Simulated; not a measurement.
Timings for C2H7InO: HF and r²SCAN

C2H7InO (SMILES C=C[OH+][InH3-]) has 11 atoms, and is taken here as neutral and with spin multiplicity 1. A run at the r²SCAN-D4/def2-SVP level (103 basis functions) needed 1.9 s, on 2 threads of an Arm Neoverse V1. Every run below took under ten seconds.

Neighbour distances include: In–O 2.41 Å, C–O 1.37 Å, C–C 1.32 Å, In–H 1.70 Å. Single points, run with an electronic-structure code. Each one ran with 2 threads of an Arm Neoverse V1.

Method     Basis                     Energy (hartree)  Wall time  Notes
r²SCAN-D4  def2-SVP (103 functions)  −345.57082        1.9 s      no search from other starts; core potential
HF         STO-3G (49 functions)     −5835.53897       0.47 s

No ratio is drawn from the two times, since the runs differ in settings.

The r²SCAN-D4/def2-SVP run was launched with:
    dft run input.yaml --threads 2 --pin off --max-ram 4350MiB --events-out events.jsonl --progress --plain --runs-dir runs

Each time is the wall time of a single run on a host shared with other jobs, which makes it rough. The times of the program are those of a development build of December 2026. Unless noted, its times include a search for a lower state from other starts. Results belong to these settings; their convergence is not shown here.
